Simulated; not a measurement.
# CH2F2Si: results and run times by method

CH2F2Si (SMILES [CH2][Si-](F)F) has 6 atoms, and is taken here with a charge of −1 and with spin multiplicity 2. A run at the CCSD(T)/def2-SVPD level (106 basis functions) needed 15 s, on 2 threads of an Intel Xeon 6975P-C (Granite Rapids).

Neighbour distances: Si–F 1.71 Å, Si–C 1.82 Å, C–H 1.10 Å. Single points, computed with an electronic-structure code. Settings: unrestricted. Each one ran with 2 threads of an Intel Xeon 6975P-C (Granite Rapids).
- PBE0 (def2-TZVPD, 178 functions; also forces): 3.3 s; energy −528.33636 hartree
- MP2 (def2-TZVPPD, 199 functions; 8 frozen orbitals): 4.8 s; energy −527.81876 hartree, correlation energy −0.78505 hartree
- CCSD(T) (def2-SVPD, 106 functions; 8 frozen orbitals): 15 s; energy −527.32008 hartree, correlation energy −0.67668 hartree

No ratio to PBE0/def2-TZVPD is drawn for MP2/def2-TZVPPD or CCSD(T)/def2-SVPD, since the runs differ in settings.

Another geometry was used too. Neighbour distances: Si–F 1.69 Å, Si–C 1.82 Å, C–H 1.10 Å. Single point, computed with an electronic-structure code. Settings: def2-SVPD (106 functions); unrestricted; no search from other starts. r²SCAN-D4 took 1.2 s on 2 threads of an Intel Xeon 6975P-C (Granite Rapids). Result: energy −528.18451 hartree.

The highest filled level lies above zero in at least one run, where the extra charge is then held only by the finite basis.

The CCSD(T)/def2-SVPD run was launched with `dft run input.yaml --threads 2 --pin off --max-ram 4350MiB --events-out events.jsonl --progress --plain --runs-dir runs`.

Times are wall-clock times, each measured once on a host shared with other jobs, which makes it rough. The times of the program are those of a development build of December 2026. Unless noted, its times include a search for a lower state from other starts. The results hold for the settings shown, and need not be converged.
